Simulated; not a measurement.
# In16P15Cl at 3 levels of theory: results, times and hardware

The system is a supercell of composition In16P15Cl. A run at the HSE06 level (32 atoms, 1×1×1 shifted k mesh) finished in 88 s, on 8 threads of an Arm Neoverse V1, building on an earlier run. Every run below took under five minutes.

Cell: 32 atoms, edges of 10.233 Å, angles of 109.5°, 25.78 Å³ per atom. Single points with forces, computed with an electronic-structure code. Settings: a 1×1×1 shifted k mesh; no spin polarisation. Hardware for each run: 8 threads of an Arm Neoverse V1.

| Method | Basis | Gap (eV) | Largest force (eV/Å) | Wall time | Notes |
| --- | --- | --- | --- | --- | --- |
| PBE | PAW (an earlier set), 550 eV | 1.17 | 0.015 | 11 s |  |
| r²SCAN | PAW (an earlier set), 500 eV | 1.36 | 0.116 | 17 s |  |
| HSE06 | PAW (an earlier set), 420 eV | – | 0.147 | 88 s | started from an earlier run; also populations and analysis of states |

No ratio to PBE is drawn for r²SCAN or HSE06, since the runs differ in settings. At one k point in this cell, the results of HSE06 may be off.

The HSE06 run was launched with `dft run input.yaml --threads 8 --pin off --max-ram 19783MiB --backend cpu --events-out ev --progress --plain --runs-dir out`.

Times are wall-clock times, each measured once on a host shared with other jobs, which makes it rough. The times of the program are those of a development build of December 2026. Gaps lie between the cell's highest filled and lowest empty level on the k mesh. The 1×1×1 mesh is coarse, and a denser one would cost more. Results belong to these settings; their convergence is not shown here.
